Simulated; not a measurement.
# Timings for C5H8N2: HF and r²SCAN

C5H8N2 (SMILES CNc1cc[nH]c1) has 15 atoms, and is taken here as neutral and with spin multiplicity 1. A run at the r²SCAN-D4/def2-SVP level (138 basis functions) took 1.4 s, on 4 threads of an Arm Neoverse V2. Every run below took under ten seconds.

Neighbour distances: C–N 1.35 to 1.45 Å, C–C 1.37 to 1.42 Å, N–H 1.01 Å, C–H 1.07 to 1.10 Å. Single points, computed with an electronic-structure code. Hardware for each run: 4 threads of an Arm Neoverse V2.
- r²SCAN-D4 (def2-SVP, 138 functions; no search from other starts): 1.4 s; energy −304.42821 hartree
- HF (STO-3G, 43 functions): 0.12 s; energy −299.11394 hartree

No ratio is drawn from the two times, since the runs differ in settings.

The r²SCAN-D4/def2-SVP run was launched with `dft run input.yaml --threads 4 --pin off --max-ram 7830MiB --events-out events.jsonl --progress --plain --runs-dir runs`.

Each time is the wall time of a single run on a shared host, where other jobs can slow it. The program was a development build of December 2026, and later builds may differ in speed. Unless noted, its times include a search for a lower state from other starts. The results hold for the settings shown, and need not be converged.
